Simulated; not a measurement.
# SnHSeF3 at 3 levels of theory: results, times and hardware

SnHSeF3 (SMILES [F][Sn]([F])([F])[SeH]) has 6 atoms, and is taken here as neutral and with spin multiplicity 3, which need not be its ground state. A run at the CCSD(T)/def2-SVP level (105 basis functions) finished in 89 s, on 2 threads of an Arm Neoverse V1.

Neighbour distances: Sn–Se 2.93 Å, Sn–F 1.95 to 1.99 Å, Se–H 1.48 Å. Single points, computed with an electronic-structure code. Settings: unrestricted; core potential. Each one ran with 2 threads of an Arm Neoverse V1.
- MP2 (def2-TZVPP, 205 functions; 16 frozen orbitals): 20 s; energy −2913.59492 hartree, correlation energy −1.31497 hartree
- CCSD(T) (def2-SVP, 105 functions; 16 frozen orbitals): 89 s; energy −2912.49379 hartree, correlation energy −0.91424 hartree

No ratio is drawn from the two times, since the runs differ in settings.

Another geometry was used too. Neighbour distances: Sn–Se 2.49 Å, Sn–F 1.92 Å, Se–H 1.47 Å. Single point, computed with an electronic-structure code. Settings: def2-TZVPD (242 functions); unrestricted; core potential. PBE0 took 25 s on 2 threads of an Arm Neoverse V1. Result: energy −2915.55334 hartree.

The CCSD(T)/def2-SVP run was launched with `dft run input.yaml --threads 2 --pin off --max-ram 5220MiB --events-out events.jsonl --progress --plain --runs-dir runs`.

Times are wall-clock times, each measured once on a shared host, where other jobs can slow it. The times of the program are those of a development build of December 2026. Unless noted, its times include a search for a lower state from other starts. The results hold for the settings shown, and need not be converged.
